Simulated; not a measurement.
# Timings for C2H2P2: HF and r²SCAN

C2H2P2 (SMILES C1=P2=PC12) has 6 atoms, and is taken here as neutral and with spin multiplicity 1. A run at the r²SCAN-D4/def2-SVP level (74 basis functions) finished in 1.8 s, on 1 thread of an Arm Neoverse V2. Every run below took under ten seconds.

Neighbour distances: P–P 2.09 Å, C–P 1.78 to 2.04 Å, C–C 1.41 Å, C–H 1.08 to 1.09 Å. Single points, computed with an electronic-structure code. Hardware for each run: 1 thread of an Arm Neoverse V2.

| Method | Basis | Energy (hartree) | Wall time | Notes |
| --- | --- | --- | --- | --- |
| r²SCAN-D4 | def2-SVP (74 functions) | −759.64547 | 1.8 s | no search from other starts |
| HF | STO-3G (30 functions) | −749.62161 | 0.14 s |  |

No cost ratio is given, since the runs differ in settings.

The r²SCAN-D4/def2-SVP run was launched with `dft run input.yaml --threads 1 --pin off --max-ram 2610MiB --events-out events.jsonl --progress --plain --runs-dir runs`.

Times are wall-clock times, each measured once on a shared host, where other jobs can slow it. The program was a development build of December 2026, and later builds may differ in speed. Unless noted, its times include a search for a lower state from other starts. The results hold for the settings shown, and need not be converged.
